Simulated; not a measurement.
C3H6GeO2: results and run times by method

C3H6GeO2 (SMILES O=C[C]1([GeH3])CO1) has 12 atoms, and is taken here as neutral and with spin multiplicity 1. A run at the CCSD(T)/def2-SVP level (132 basis functions) needed 43 s, on 2 threads of an Arm Neoverse V2. Every run below took under a minute.

Neighbour distances include: Ge–C 1.98 Å, C–O 1.21 to 1.44 Å, C–C 1.49 to 1.50 Å, Ge–H 1.54 Å. Single points, run with an electronic-structure code. Hardware for each run: 2 threads of an Arm Neoverse V2.

Method   Basis                       Energy (hartree)  Correlation energy (hartree)  Wall time  Notes
MP2      def2-TZVPP (287 functions)  −2343.43121       −1.20832                      12 s       14 frozen orbitals
CCSD(T)  def2-SVP (132 functions)    −2342.71051       −1.06534                      43 s       14 frozen orbitals

No ratio is drawn from the two times, since the runs differ in settings.

Another geometry was used too. Neighbour distances include: Ge–C 1.97 Å, C–O 1.20 to 1.41 Å, C–C 1.47 to 1.48 Å, Ge–H 1.49 Å. Single point, run with an electronic-structure code. Settings: def2-SVP (132 functions); no search from other starts. r²SCAN-D4 took 3.3 s on 2 threads of an Arm Neoverse V2. Result: energy −2344.69323 hartree, HOMO–LUMO gap 4.21 eV.

The CCSD(T)/def2-SVP run was launched with:
    dft run input.yaml --threads 2 --pin off --max-ram 5220MiB --events-out events.jsonl --progress --plain --runs-dir runs

Each time is the wall time of a single run on a host shared with other jobs, which makes it rough. The program was a development build of December 2026, and later builds may differ in speed. Unless noted, its times include a search for a lower state from other starts. Results belong to these settings; their convergence is not shown here.
